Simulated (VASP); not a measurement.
# Be6Zn2O8: results and run times by method

The system is an interface cell of composition Be6Zn2O8. A run at the HSE06 level (16 atoms, 3×4×1 k mesh) needed 2.7 min in VASP, on one NVIDIA H100 GPU and 1 MPI rank on an AMD EPYC 7R13 (Zen 3). Every run below took under five minutes.

Cell: 16 atoms, edges of 4.347, 2.693 and 10.315 Å, angles of 90°. Single points with forces and stress, computed with VASP 6.6.1. Settings: plane waves to 520 eV with PAW (Be, O, Zn); no spin polarisation.
- PBEsol (4×6×2 mesh; also fields on a grid): 2.6 min with 1 MPI rank on an Intel Xeon; gap 3.01 eV, largest force 0.093 eV/Å
- HSE06 (3×4×1 mesh; PRECFOCK = Fast): 2.7 min on one NVIDIA H100 GPU and 1 MPI rank on an AMD EPYC 7R13 (Zen 3); gap 4.88 eV, largest force 0.122 eV/Å

No ratio is drawn from the two times, since the runs differ in hardware and settings. The time of HSE06 includes a first step with PBE, which took 26 s. A busy host probably lengthened the run of HSE06.

Each step of the HSE06 run was launched with `mpirun -np 1 vasp_std > vasp.out`.

Times are wall-clock times, each measured once on a shared host, where other jobs can slow it. Other jobs may have used the GPU too. Gaps lie between the cell's highest filled and lowest empty level on the k mesh. The results hold for the settings shown, and need not be converged.
